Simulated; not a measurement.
# How long does r²SCAN take for La8Y2Al6O24?

The system is a supercell of composition La8Y2Al6O24. A run at the r²SCAN level (40 atoms, 1×1×1 shifted k mesh) needed 12 s, on 8 threads of an Arm Neoverse V2. Every run below took under a minute.

Starting cell: 40 atoms, edges of 7.544 Å, angles of 90°, 10.73 Å³ per atom. Relaxation of the atoms, run with an electronic-structure code. Further output: populations. Settings: plane waves to 420 eV with PAW; a 1×1×1 shifted k mesh; no spin polarisation; symmetry off. PBEsol took 15 s on 8 threads of an Intel Xeon Platinum 8488C (Sapphire Rapids). Result: gap 4.62 eV.

Cell: 40 atoms, edges of 7.544 Å, angles of 90°, 10.73 Å³ per atom. Its atoms' positions may differ from those above. Single point with forces, populations and analysis of states, computed with an electronic-structure code. Settings: plane waves to 500 eV with PAW; a 1×1×1 shifted k mesh; no spin polarisation; symmetry off. r²SCAN took 12 s on 8 threads of an Arm Neoverse V2. Result: gap 5.20 eV, largest force 0.269 eV/Å.

The r²SCAN run was launched with `dft run in.yaml --threads 8 --pin off --max-ram 13300MiB --runs-dir r --events-out ev --progress --plain`.

Each time is the wall time of a single run on a shared host, where other jobs can slow it. The program was a development build of December 2026, and later builds may differ in speed. Gaps lie between the cell's highest filled and lowest empty level on the k mesh. The 1×1×1 mesh is coarse, and a denser one would cost more. The results hold for the settings shown, and need not be converged.
